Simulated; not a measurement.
# CH2FLiS2: results and run times by method

CH2FLiS2 has 7 atoms, and is taken here as neutral and with spin multiplicity 1. A run at the r²SCAN-D4/def2-SVP level (83 basis functions) needed 1.5 s, on 2 threads of an Arm Neoverse V1. Every run below took under ten seconds.

Neighbour distances include: S–S 1.94 Å, C–S 1.63 Å, Li–S 2.47 to 2.88 Å, Li–F 1.54 Å. Single points, run with an electronic-structure code. Each one ran with 2 threads of an Arm Neoverse V1.
- r²SCAN-D4 (def2-SVP, 83 functions; no search from other starts): 1.5 s; energy −942.59534 hartree
- HF (STO-3G, 35 functions): 0.22 s; energy −930.22637 hartree

No cost ratio is given, since the runs differ in settings.

The r²SCAN-D4/def2-SVP run was launched with `dft run input.yaml --threads 2 --pin off --max-ram 4350MiB --events-out events.jsonl --progress --plain --runs-dir runs`.

Each time is the wall time of a single run on a host shared with other jobs, which makes it rough. The program was a development build of December 2026, and later builds may differ in speed. Unless noted, its times include a search for a lower state from other starts. Results belong to these settings; their convergence is not shown here.
